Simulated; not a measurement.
How long does HSE06 take for In5Ga3N8?

The system is a periodic cell of composition In5Ga3N8. A run at the HSE06 level (96 atoms, 1×1×1 k mesh) finished in 65 s, on one NVIDIA GB300 GPU and 8 threads of an Arm Neoverse V2.

Cell: 96 atoms, space group P1, edges of 10.157, 11.824 and 11.034 Å, angles of 90°, 13.80 Å³ per atom. Single point with forces, populations and analysis of states, run with an electronic-structure code. Settings: plane waves to 420 eV with PAW; a 1×1×1 k mesh; no spin polarisation. HSE06 took 65 s on one NVIDIA GB300 GPU and 8 threads of an Arm Neoverse V2. Result: gap 1.42 eV, largest force 0.207 eV/Å.

Starting cell: 96 atoms, space group P1, edges of 10.207, 11.786 and 11.026 Å, angles of 90°, 13.82 Å³ per atom. Relaxation of the atoms and part of the cell, run with an electronic-structure code. Further output: populations. Settings: plane waves to 420 eV with PAW; a 1×1×1 shifted k mesh; no spin polarisation. PBEsol took 15 s on one NVIDIA GB300 GPU and 8 threads of an Arm Neoverse V2. Result: relaxed volume 13.80 Å³/atom, gap 2.79 eV.

The HSE06 run was launched with:
    dft run in.yaml --threads 8 --pin off --max-ram 118750MiB --runs-dir r --events-out ev --progress --plain --backend cuda --devices 0,

Times are wall-clock times, each measured once on a shared host, where other jobs can slow it. Other jobs may have used the GPU too. The times of the program are those of a development build of December 2026. Gaps are read on the k mesh, which can miss the band edges. Results belong to these settings; their convergence is not shown here.
